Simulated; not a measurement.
# The cost of calculations on CH7B2FSi

CH7B2FSi (SMILES B[SiH2]C(B)F) has 12 atoms, and is taken here as neutral and with spin multiplicity 1. A run at the CCSD(T)/def2-TZVPP level (264 basis functions) took 2.1 min, on 4 threads of an Arm Neoverse V2. Every run below took under five minutes.

Neighbour distances include: Si–C 1.97 Å, B–Si 2.02 Å, C–F 1.46 Å, B–C 1.50 Å. Single points, computed with an electronic-structure code. Hardware for each run: 4 threads of an Arm Neoverse V2.

| Method | Basis | Energy (hartree) | Correlation energy (hartree) | HOMO–LUMO gap (eV) | Dipole (D) | Wall time | Notes |
| --- | --- | --- | --- | --- | --- | --- | --- |
| PBE-D4 | def2-TZVPP (264 functions) | −480.97226 | – | 4.40 | 1.32 | 2.3 s | also forces |
| r²SCAN-D4 | def2-TZVPP (264 functions) | −481.23109 | – | 4.95 | 1.38 | 4.3 s | also forces |
| B3LYP-D4 | def2-TZVPP (264 functions) | −481.41251 | – | 6.10 | 1.45 | 4.1 s | also forces |
| PBE0-D4 | def2-TZVPP (264 functions) | −481.02141 | – | 6.47 | – | 2.5 s |  |
| ωB97X-V | def2-TZVPP (264 functions) | −481.26023 | – | 10.89 | – | 7.0 s |  |
| B2PLYP | def2-TZVPP (264 functions) | −481.08743 | – | – | – | 4.6 s | 9 frozen orbitals |
| MP2 | def2-QZVPP (508 functions) | −480.51754 | −0.81364 | – | – | 20 s | 9 frozen orbitals |
| CCSD(T) | def2-TZVPP (264 functions) | −480.52923 | −0.84269 | – | – | 2.1 min | 9 frozen orbitals |

With matching settings and hardware, r²SCAN-D4/def2-TZVPP took about 1.9 times as long as PBE-D4/def2-TZVPP, and B3LYP-D4/def2-TZVPP about 1.8 times. No ratio to PBE-D4/def2-TZVPP is drawn for the other higher levels, since the runs differ in settings.

Neighbour distances at the start include: Si–C 1.87 Å, B–Si 1.90 Å, C–F 1.35 Å, B–C 1.66 Å. Geometry optimisations, computed with an electronic-structure code.

| Method | Basis | Energy (hartree) | Dipole (D) | Wall time | Hardware | Notes |
| --- | --- | --- | --- | --- | --- | --- |
| PBE-D4 | def2-SVP (109 functions) | −480.64873 | 1.49 | 26 s | 4 threads, Arm Neoverse V2 |  |
| r²SCAN | def2-SVP (109 functions) | −480.90211 | 1.53 | 1.8 min | 2 threads, Intel Xeon Platinum 8375C (Ice Lake) |  |
| PBE0 | STO-3G (36 functions) | −475.07516 | 1.58 | 62 s | 1 thread, Arm Neoverse V2 | no search from other starts |

No ratio to PBE-D4/def2-SVP is drawn for r²SCAN/def2-SVP or PBE0/STO-3G, since the runs differ in hardware and settings.

The CCSD(T)/def2-TZVPP run was launched with `dft run in.yaml --threads 4 --pin off --events-out ev --progress --plain --max-ram 10444MiB`.

Times are wall-clock times, each measured once on a shared host, where other jobs can slow it. The program was a development build of December 2026, and later builds may differ in speed. Unless noted, its times include a search for a lower state from other starts. Results belong to these settings; their convergence is not shown here.
